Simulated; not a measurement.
# C2H21N5NiOS: results and run times by method

C2H21N5NiOS has 31 atoms, and is taken here with a charge of +1 and with spin multiplicity 4, which need not be its ground state. A run at the PBE0-D4/def2-TZVP level (456 basis functions) took 6.5 s, on one NVIDIA H100 GPU and 2 threads of an AMD EPYC 7R13 (Zen 3). Every run below took under ten seconds.

Neighbour distances include: Ni–O 2.10 Å, Ni–N 2.13 to 2.14 Å, S–O 1.56 Å, C–S 1.80 Å. Single points, run with an electronic-structure code. Settings: def2-TZVP (456 functions); unrestricted; no search from other starts; density fitting. Hardware for each run: one NVIDIA H100 GPU and 2 threads of an AMD EPYC 7R13 (Zen 3).

| Method | Energy (hartree) | Wall time | Notes |
| --- | --- | --- | --- |
| PBE-D4 | −2343.48008 | 3.7 s | started from an earlier run |
| r²SCAN-D4 | −2344.13733 | 4.8 s | started from an earlier run |
| PBE0-D4 | −2343.53758 | 6.5 s |  |

No ratio to PBE-D4 is drawn for r²SCAN-D4 or PBE0-D4, because of different settings or a start from an earlier run. A busy host probably lengthened the runs of PBE-D4, r²SCAN-D4 and PBE0-D4.

The PBE0-D4 run was launched with `dft run in.yaml --threads 2 --pin off --events-out ev --progress --plain --max-ram 22528MiB --backend cuda --devices 0, --max-vram 18GiB`.

Times are wall-clock times, each measured once on a host shared with other jobs, which makes it rough. Other jobs may have used the GPU too. The times of the program are those of a development build of December 2026. Results belong to these settings; their convergence is not shown here.
